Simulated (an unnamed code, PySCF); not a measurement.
# How long does PBE0 take for C4H5N3Se?

C4H5N3Se (SMILES C=NNc1cn[se]c1) has 13 atoms, and is taken here as neutral and with spin multiplicity 1. A run at the PBE0/pcSseg-1 level (185 basis functions) finished in 28 s in PySCF, on 1 thread of an Intel Xeon at 2.5 GHz.

Neighbour distances include: N–Se 1.78 Å, C–Se 1.84 Å, N–N 1.33 Å, C–N 1.26 to 1.38 Å. Single points, run with the unnamed code. Each run used 4 threads of an Arm Neoverse V1.

| Method | Basis | Energy (hartree) | Notes |
| --- | --- | --- | --- |
| r²SCAN-D4 | def2-SVP (155 functions) | −2720.45607 | no search from other starts |
| HF | STO-3G (58 functions) | −2687.19270 |  |

Another geometry was used too. Neighbour distances include: N–Se 1.78 Å, C–Se 1.84 Å, N–N 1.34 Å, C–N 1.26 to 1.41 Å. The geometry need not be a minimum. Single point, run with PySCF 2.14.0 (with in-house routines). Settings: pcSseg-1 (185 functions); density fitting. PBE0 took 28 s on 1 thread of an Intel Xeon at 2.5 GHz. Result: energy −2720.21055 hartree, HOMO–LUMO gap 5.42 eV, dipole 2.73 D.

The r²SCAN-D4/def2-SVP run was launched with `dft run input.yaml --threads 4 --pin off --max-ram 7830MiB --events-out events.jsonl --progress --plain --runs-dir runs`.

Times are wall-clock times, each measured once on a host shared with other jobs, which makes it rough. Results belong to these settings; their convergence is not shown here.
